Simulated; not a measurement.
# C2H3BS at 6 levels of theory: results, times and hardware

C2H3BS (SMILES B#CSC) has 7 atoms, and is taken here as neutral and with spin multiplicity 1. A run at the CCSD(T)/def2-TZVPP level (177 basis functions) took 20 s, on 2 threads of an Intel Xeon 6975P-C (Granite Rapids). Every run below took under a minute.

Neighbour distances: C–S 1.58 to 1.82 Å, B–C 1.45 Å, C–H 1.09 Å. Single points, computed with an electronic-structure code. Settings: def2-TZVPP (177 functions). Each run used 2 threads of an Intel Xeon 6975P-C (Granite Rapids).

| Method | Energy (hartree) | Correlation energy (hartree) | HOMO–LUMO gap (eV) | Wall time | Notes |
| --- | --- | --- | --- | --- | --- |
| PBE-D4 | −500.60187 | – | – | 1.7 s |  |
| r²SCAN-D4 | −500.81578 | – | – | 2.7 s |  |
| B3LYP-D4 | −500.94020 | – | – | 1.7 s |  |
| PBE0-D4 | −500.63386 | – | 2.33 | 1.5 s |  |
| ωB97M-V | −500.83314 | – | – | 4.8 s |  |
| CCSD(T) | −500.19120 | −0.65313 | – | 20 s | 8 frozen orbitals |

On like hardware and at like settings, r²SCAN-D4 took about 1.6 times as long as PBE-D4, ωB97M-V about 2.8 times and CCSD(T) about 12 times. The T1 diagnostic reaches 0.052, so coupled cluster is less dependable here than usual.

The CCSD(T) run was launched with `dft run in.yaml --threads 2 --pin off --events-out ev --progress --plain --max-ram 4352MiB`.

Times are wall-clock times, each measured once on a host shared with other jobs, which makes it rough. The times of the program are those of a development build of December 2026. Unless noted, its times include a search for a lower state from other starts. Results belong to these settings; their convergence is not shown here.
